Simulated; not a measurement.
# CH3AlClMg: results and run times by method

CH3AlClMg has 7 atoms, and is taken here with a charge of −1 and with spin multiplicity 1. A run at the CCSD(T)/def2-SVPD level (116 basis functions) needed 13 s, on 2 threads of an Arm Neoverse V2.

Neighbour distances: Mg–Cl 2.37 Å, Mg–Al 3.00 Å, Al–C 2.05 Å, C–H 1.10 to 1.11 Å. Single points, run with an electronic-structure code. Hardware for each run: 2 threads of an Arm Neoverse V2.

| Method | Basis | Energy (hartree) | Correlation energy (hartree) | HOMO–LUMO gap (eV) | Wall time | Notes |
| --- | --- | --- | --- | --- | --- | --- |
| PBE0 | def2-TZVPD (188 functions) | −942.32844 | – | 2.29 | 4.5 s | also forces |
| MP2 | def2-TZVPPD (222 functions) | −941.40087 | −0.65065 | – | 7.2 s | 12 frozen orbitals |
| CCSD(T) | def2-SVPD (116 functions) | −940.87836 | −0.47237 | – | 13 s | 12 frozen orbitals |

No ratio to PBE0/def2-TZVPD is drawn for MP2/def2-TZVPPD or CCSD(T)/def2-SVPD, since the runs differ in settings.

Another geometry was used too. Neighbour distances: Mg–Cl 2.58 Å, Mg–Al 2.66 Å, Al–C 2.08 Å, C–H 1.10 to 1.11 Å. Single point, computed with an electronic-structure code. Settings: def2-SVPD (116 functions); no search from other starts. r²SCAN-D4 took 2.1 s on 2 threads of an Arm Neoverse V2. Result: energy −942.27720 hartree.

The CCSD(T)/def2-SVPD run was launched with `dft run input.yaml --threads 2 --pin off --max-ram 4350MiB --events-out events.jsonl --progress --plain --runs-dir runs`.

Times are wall-clock times, each measured once on a shared host, where other jobs can slow it. The program was a development build of December 2026, and later builds may differ in speed. Unless noted, its times include a search for a lower state from other starts. The results hold for the settings shown, and need not be converged.
